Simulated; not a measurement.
# How long does HSE06 take for CdGa35N35?

The system is a supercell of composition CdGa35N35. A run at the HSE06 level (71 atoms, 1×1×1 shifted k mesh) took 29 s, on one NVIDIA H100 GPU and 4 threads of an AMD EPYC 7R13 (Zen 3), building on an earlier run. Every run below took under a minute.

Cell: 71 atoms, edges of 9.656, 9.656 and 10.487 Å, angles of 90°, 90° and 120°, 11.93 Å³ per atom. Single points with forces, run with an electronic-structure code. Settings: no spin polarisation. Hardware for each run: one NVIDIA H100 GPU and 4 threads of an AMD EPYC 7R13 (Zen 3).
- PBE (plane waves to 420 eV with PAW (an earlier set); 2×2×2 shifted mesh; started from an earlier run; also populations and analysis of states): 7.4 s; gap 2.43 eV, largest force 0.088 eV/Å
- r²SCAN (plane waves to 500 eV with PAW (an earlier set); 2×2×2 shifted mesh): 4.6 s; gap 2.76 eV, largest force 0.253 eV/Å
- HSE06 (plane waves to 420 eV with PAW (an earlier set); 1×1×1 shifted mesh; started from an earlier run; also populations and analysis of states): 29 s; gap 3.62 eV, largest force 0.393 eV/Å

No ratio to PBE is drawn for r²SCAN or HSE06, since the runs differ in settings.

Each time is the wall time of a single run on a host shared with other jobs, which makes it rough. Other jobs may have used the GPU too. The times of the program are those of a development build of December 2026. Gaps lie between the cell's highest filled and lowest empty level on the k mesh. The 1×1×1 mesh is coarse, and a denser one would cost more. Results belong to these settings; their convergence is not shown here.
